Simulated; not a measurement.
# CH4GaInO at 11 levels of theory: results, times and hardware

CH4GaInO (SMILES [CH2]1[O][GaH][InH]1) has 8 atoms, and is taken here as neutral and with spin multiplicity 1. A run at the CCSD(T)/def2-TZVPP level (216 basis functions) needed 2.5 min, on 4 threads of an Arm Neoverse V1. Every run below took under five minutes.

Neighbour distances include: In–Ga 2.67 Å, In–C 2.23 Å, Ga–O 1.84 Å, C–O 1.40 Å. Single points, computed with an electronic-structure code. Settings: core potential. Each run used 4 threads of an Arm Neoverse V1.

| Method | Basis | Energy (hartree) | Correlation energy (hartree) | HOMO–LUMO gap (eV) | Dipole (D) | Wall time | Notes |
| --- | --- | --- | --- | --- | --- | --- | --- |
| LDA | def2-TZVPP (216 functions) | −2226.49440 | – | 2.04 | – | 1.4 s |  |
| BLYP-D4 | def2-TZVPP (216 functions) | −2230.75790 | – | 2.06 | – | 2.4 s |  |
| B97M-V | def2-TZVPP (216 functions) | −2230.35814 | – | 2.27 | – | 11 s |  |
| r²SCAN-D4 | def2-TZVPP (216 functions) | −2230.74731 | – | 2.42 | 1.82 | 5.0 s | also forces |
| HSE06-D4 | def2-TZVPP (216 functions) | −2230.35989 | – | 2.99 | – | 3.6 s |  |
| PBE0-D4 | def2-TZVPP (216 functions) | −2230.36762 | – | 3.74 | – | 3.3 s |  |
| ωB97X-V | def2-TZVPP (216 functions) | −2230.50588 | – | 7.62 | – | 9.0 s |  |
| PBE-QIDH | def2-TZVPP (216 functions) | −2229.79910 | – | – | – | 6.5 s | 15 frozen orbitals |
| MP2 | def2-QZVPP (405 functions) | −2228.95965 | −1.38818 | – | – | 20 s | 15 frozen orbitals |
| RPA@PBE | def2-TZVPP (216 functions) | −2228.85469 | −1.41185 | – | – | 6.5 s | 15 frozen orbitals |
| CCSD(T) | def2-TZVPP (216 functions) | −2228.49148 | −0.96691 | – | – | 2.5 min | 15 frozen orbitals |

With matching settings and hardware, PBE-QIDH/def2-TZVPP took about 4.8 times as long as LDA/def2-TZVPP, RPA@PBE/def2-TZVPP about 4.8 times and CCSD(T)/def2-TZVPP about 110 times. No ratio to LDA/def2-TZVPP is drawn for r²SCAN-D4/def2-TZVPP or MP2/def2-QZVPP, since the runs differ in settings.

The CCSD(T)/def2-TZVPP run was launched with `dft run in.yaml --threads 4 --pin off --events-out ev --progress --plain --max-ram 10444MiB`.

Times are wall-clock times, each measured once on a host shared with other jobs, which makes it rough. The times of the program are those of a development build of December 2026. Unless noted, its times include a search for a lower state from other starts. Results belong to these settings; their convergence is not shown here.
